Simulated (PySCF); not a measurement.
# The cost of calculations on C2H10AlNS

C2H10AlNS has 15 atoms, and is taken here as neutral and with spin multiplicity 1. A TDDFT calculation at the B3LYP/def2-SVPD level (191 basis functions) finished in 51 s in PySCF, on 1 thread of an Arm Neoverse N1.

Neighbour distances include: Al–S 2.49 Å, C–S 1.81 to 1.86 Å, Al–N 2.06 Å, Al–C 2.01 Å. TDDFT calculation with polarisability and fields on a grid, run with PySCF 2.14.0 (with in-house routines). Settings: def2-SVPD (191 functions); density fitting. B3LYP (8 singlets and 3 triplets) took 51 s on 1 thread of an Arm Neoverse N1. Result: lowest singlet excitation 4.30 eV, HOMO–LUMO gap 4.93 eV.

The geometry is the same as above. NMR calculation with field gradients and fields on a grid, computed with PySCF 2.14.0 (with in-house routines). Settings: pcSseg-1 (149 functions); density fitting. PBE0 took 29 s on 1 thread of an Arm Neoverse V2. Result: mean C shielding 168.9 ppm, mean H shielding 29.69 ppm, HOMO–LUMO gap 6.15 eV.

Times are wall-clock times, each measured once on a shared host, where other jobs can slow it. The results hold for the settings shown, and need not be converged.
